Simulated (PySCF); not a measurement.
# What TPSS and PBE0 cost for C2H10N2Si

C2H10N2Si (SMILES C[SiH](C)NN) has 15 atoms, and is taken here as neutral and with spin multiplicity 1. A run at the PBE0/def2-SVP level (124 basis functions) took 75 s in PySCF, on 1 thread of an Intel Xeon at 2.7 GHz. Every run below took under five minutes.

Neighbour distances include: Si–N 1.73 Å, Si–C 1.90 to 1.91 Å, N–N 1.43 Å, Si–H 1.46 Å. Single points with forces, computed with PySCF 2.14.0. Each one ran with 1 thread of an Intel Xeon at 2.7 GHz.

| Method | Basis | Energy (hartree) | HOMO–LUMO gap (eV) | Dipole (D) | Wall time | Notes |
| --- | --- | --- | --- | --- | --- | --- |
| TPSS | 6-31G** (124 functions) | −481.26635 | 6.14 | 1.40 | 1.9 min |  |
| HF | def2-SVP (124 functions) | −479.15288 | 14.27 | 1.45 | 22 s |  |
| B3LYP | 6-31G* (99 functions) | −481.22376 | 7.65 | 1.48 | 52 s | Cartesian functions |
| PBE0 | def2-SVP (124 functions) | −480.64276 | 7.77 | 1.36 | 75 s |  |

With matching settings and hardware, PBE0/def2-SVP took about 3.4 times as long as HF/def2-SVP. No ratio to HF/def2-SVP is drawn for B3LYP/6-31G*, since the runs differ in settings.

The PBE0/def2-SVP run was launched with `OMP_NUM_THREADS=1 python job.py`.

Each time is the wall time of a single run on a host shared with other jobs, which makes it rough. The results hold for the settings shown, and need not be converged.
